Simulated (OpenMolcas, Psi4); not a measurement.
# HS2O2 at 9 levels of theory: results, times and hardware

HS2O2 (SMILES O=[SH](=O)[S-]) has 5 atoms, and is taken here with a charge of −1 and with spin multiplicity 1.

Neighbour distances: S–S 1.95 Å, S–O 1.45 Å, S–H 1.44 Å. Single points with forces, computed with OpenMolcas 26.06.

| Method | Basis | Energy (hartree) | Correlation energy (hartree) | HOMO–LUMO gap (eV) | Wall time | Hardware | Notes |
| --- | --- | --- | --- | --- | --- | --- | --- |
| PBE | 6-31G (46 functions) | −946.61920 | – | 4.10 | 12 s | 1 thread, Arm Neoverse V2 |  |
| TPSS | aug-cc-pVDZ (109 functions) | −947.53165 | – | 3.56 | 89 s | 1 thread, Arm Neoverse V2 |  |
| HF | def2-SVP (69 functions) | −944.93355 | – | 12.85 | 4.8 s | 1 thread, Arm Neoverse V2 |  |
| B3LYP | 6-31G* (70 functions) | −947.41456 | – | 6.25 | 22 s | 1 thread, Arm Neoverse V2 | Cartesian functions |
| PBE0 | def2-SVP (69 functions) | −946.61382 | – | 6.44 | 18 s | 1 thread, Arm Neoverse V2 |  |
| TPSSh | def2-SVP (69 functions) | −947.07696 | – | 5.39 | 26 s | 1 thread, Arm Neoverse V2 |  |
| MP2 | ANO-L-VDZP (69 functions) | −946.11464 | −0.67098 | – | 56 s | 1 thread, Intel Xeon Platinum 8259CL (Cascade Lake) | 12 frozen orbitals |

At the same numerical settings on the same kind of machine, PBE0/def2-SVP took about 3.7 times as long as HF/def2-SVP. No ratio to HF/def2-SVP is drawn for B3LYP/6-31G* or MP2/ANO-L-VDZP, since the runs differ in hardware or settings.

The geometry is the same as above. Single points, run with Psi4 1.11. Settings: 6-311+G** (110 functions).

| Method | Energy (hartree) | Correlation energy (hartree) | HOMO–LUMO gap (eV) | Hardware | Notes |
| --- | --- | --- | --- | --- | --- |
| CAM-B3LYP | −947.47892 | – | 7.53 | 1 thread, Intel Xeon Platinum 8259CL (Cascade Lake) |  |
| MP3 | −948.10373 | −0.68091 | – | 1 thread, Intel Xeon 6975P-C (Granite Rapids) | 12 frozen orbitals; DKH2; density fitting for correlation |

The MP3/6-311+G** run was launched with `psi4 --qcschema job.json -n 1 --memory 1600MB`.

Each time is the wall time of a single run on a host shared with other jobs, which makes it rough. Results belong to these settings; their convergence is not shown here.
